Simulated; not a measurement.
# C4H2F2Zr at 2 levels of theory: results, times and hardware

C4H2F2Zr has 9 atoms, and is taken here with a charge of −1 and with spin multiplicity 2. A run at the PBE0/def2-SVPD level (176 basis functions) needed 5.7 s, on 2 threads of an Intel Xeon Platinum 8488C (Sapphire Rapids). Every run below took under five minutes.

Neighbour distances: Zr–F 1.89 Å, Zr–C 2.17 Å, C–C 1.22 Å, C–H 1.07 Å. Single point with forces, computed with an electronic-structure code. Settings: def2-mTZVPP (167 functions); unrestricted; core potential. ωB97X-V took 2.7 min on 4 threads of an Arm Neoverse V1. Result: energy −400.43208 hartree.

Another geometry was used too. Neighbour distances: Zr–F 1.89 Å, Zr–C 2.17 Å, C–C 1.23 Å, C–H 1.08 Å. Single point, run with an electronic-structure code. Settings: def2-SVPD (176 functions); unrestricted; no search from other starts; core potential. PBE0 took 5.7 s on 2 threads of an Intel Xeon Platinum 8488C (Sapphire Rapids). Result: energy −399.79939 hartree.

The PBE0/def2-SVPD run was launched with `dft run input.yaml --threads 2 --pin off --max-ram 5220MiB --events-out events.jsonl --progress --plain --runs-dir runs`.

Times are wall-clock times, each measured once on a host shared with other jobs, which makes it rough. The program was a development build of December 2026, and later builds may differ in speed. Unless noted, its times include a search for a lower state from other starts. The results hold for the settings shown, and need not be converged.
